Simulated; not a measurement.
The cost of calculations on K2GeAsH3

K2GeAsH3 has 7 atoms, and is taken here as neutral and with spin multiplicity 1. A run at the r²SCAN-D4/def2-SVP level (127 basis functions) took 5.1 s, on 2 threads of an Intel Xeon at 2.5 GHz (Skylake/Cascade Lake). Every run below took under ten seconds.

Neighbour distances include: Ge–As 2.34 Å, K–As 3.16 Å, K–Ge 3.33 to 3.52 Å, As–H 1.52 Å. No bond of normal length joins K2GeAsH2 and H, which come within 2.29 Å. Single points, run with an electronic-structure code. Each run used 2 threads of an Intel Xeon at 2.5 GHz (Skylake/Cascade Lake).

Method     Basis                     Energy (hartree)  Wall time  Notes
r²SCAN-D4  def2-SVP (127 functions)  −5513.70317       5.1 s      no search from other starts
HF         STO-3G (65 functions)     −5448.75807       1.7 s

No ratio is drawn from the two times, since the runs differ in settings.

The r²SCAN-D4/def2-SVP run was launched with:
    dft run input.yaml --threads 2 --pin off --max-ram 4350MiB --events-out events.jsonl --progress --plain --runs-dir runs

Times are wall-clock times, each measured once on a host shared with other jobs, which makes it rough. The program was a development build of December 2026, and later builds may differ in speed. Unless noted, its times include a search for a lower state from other starts. The results hold for the settings shown, and need not be converged.
